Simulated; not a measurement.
GaAlBi2 at 3 levels of theory: results, times and hardware

The system is a crystal of composition GaAlBi2. A run at the HSE06 level (4 atoms, 4×4×4 k mesh) finished in 92 s, on 4 threads of an Arm Neoverse N1.

Cell: 4 atoms, space group R3m, edges of 7.775 Å, angles of 33.7°, 32.20 Å³ per atom. Single points with forces and stress, computed with an electronic-structure code. Settings: no spin polarisation.

Method  Basis        k mesh  Gap (eV)  Pressure (GPa)  Largest force (eV/Å)  Wall time  Hardware                    Notes
PBE     PAW, 420 eV  4×4×4   none      1.8             0.060                 2.8 s      4 threads, Arm Neoverse N1
r²SCAN  PAW, 500 eV  6×6×6   0.03      0.0             0.001                 17 s       2 threads, Arm Neoverse V1  also bands on a path
HSE06   PAW, 420 eV  4×4×4   0.09      0.1             0.059                 92 s       4 threads, Arm Neoverse N1

With matching settings and hardware, HSE06 took about 33 times as long as PBE. No ratio to PBE is drawn for r²SCAN, since the runs differ in hardware and settings.

Starting cell: 4 atoms, space group R3m, edges of 7.872 Å, angles of 33.7°, 33.46 Å³ per atom. Relaxation of cell and atoms, computed with an electronic-structure code. Settings: plane waves to 500 eV with PAW; a 6×6×6 k mesh; no spin polarisation. r²SCAN took 78 s on 2 threads of an Arm Neoverse V1. Result: relaxed volume 32.20 Å³/atom, gap 0.03 eV.

The HSE06 run was launched with:
    dft run input.yaml --threads 4 --pin off --max-ram 3686MiB --backend cpu --events-out ev --progress --plain --runs-dir out

Times are wall-clock times, each measured once on a shared host, where other jobs can slow it. The program was a development build of December 2026, and later builds may differ in speed. Gaps are read on the k mesh, which can miss the band edges. Results belong to these settings; their convergence is not shown here.
